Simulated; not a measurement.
# The cost of calculations on Si3NH10

Si3NH10 (SMILES [SiH3][NH2+][SiH2][SiH3]) has 14 atoms, and is taken here with a charge of +1 and with spin multiplicity 1. A run at the MP2/def2-TZVPP level (297 basis functions) took 6.3 s, on 2 threads of an Arm Neoverse V2. Every run below took under a minute.

Neighbour distances: Si–Si 2.36 Å, Si–N 1.89 to 1.92 Å, Si–H 1.48 to 1.49 Å, N–H 1.03 Å. Single points, computed with an electronic-structure code. Hardware for each run: 2 threads of an Arm Neoverse V2.

| Method | Basis | Energy (hartree) | Correlation energy (hartree) | HOMO–LUMO gap (eV) | Wall time | Notes |
| --- | --- | --- | --- | --- | --- | --- |
| PBE0 | def2-TZVPD (256 functions) | −928.63074 | – | 7.15 | 10 s | also forces |
| MP2 | def2-TZVPP (297 functions) | −927.52624 | −0.59046 | – | 6.3 s | 16 frozen orbitals |
| CCSD(T) | def2-SVP (118 functions) | −927.12378 | −0.56600 | – | 6.9 s | 16 frozen orbitals |

No ratio to PBE0/def2-TZVPD is drawn for MP2/def2-TZVPP or CCSD(T)/def2-SVP, since the runs differ in settings.

Another geometry was used too. Neighbour distances: Si–Si 2.35 Å, Si–N 1.87 to 1.94 Å, Si–H 1.45 to 1.47 Å, N–H 1.02 Å. Single point, run with an electronic-structure code. Settings: def2-SVP (118 functions); no search from other starts. r²SCAN-D4 took 1.7 s on 2 threads of an Arm Neoverse V2. Result: energy −928.57865 hartree.

The MP2/def2-TZVPP run was launched with `dft run input.yaml --threads 2 --pin off --max-ram 4350MiB --events-out events.jsonl --progress --plain --runs-dir runs`.

Each time is the wall time of a single run on a shared host, where other jobs can slow it. The times of the program are those of a development build of December 2026. Unless noted, its times include a search for a lower state from other starts. Results belong to these settings; their convergence is not shown here.
